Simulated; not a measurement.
# What PBE and r²SCAN cost for TaO2

The system is a slab of composition TaO2. A run at the r²SCAN level (3 atoms, 18×18×1 k mesh) needed 45 s, on 1 thread of an Arm Neoverse V2.

Cell: 3 atoms, edges of 2.966, 2.966 and 32.000 Å, angles of 90°, 90° and 120°. Single points with forces and stress, run with an electronic-structure code. Settings: an 18×18×1 k mesh; no spin polarisation.

| Method | Basis | Gap (eV) | Largest force (eV/Å) | Wall time | Hardware | Notes |
| --- | --- | --- | --- | --- | --- | --- |
| PBE-D3(BJ) | PAW, 420 eV | none | 0.004 | 8.6 s | 1 thread, Intel Xeon 6975P-C (Granite Rapids) |  |
| r²SCAN | PAW, 500 eV | none | 0.433 | 45 s | 1 thread, Arm Neoverse V2 | also bands on a path and populations |

No ratio is drawn from the two times, since the runs differ in hardware and settings.

The r²SCAN run was launched with `dft run input.yaml --threads 1 --pin off --max-ram 2560MiB --backend cpu --events-out ev --progress --plain --runs-dir out`.

Each time is the wall time of a single run on a shared host, where other jobs can slow it. The times of the program are those of a development build of December 2026. Results belong to these settings; their convergence is not shown here.
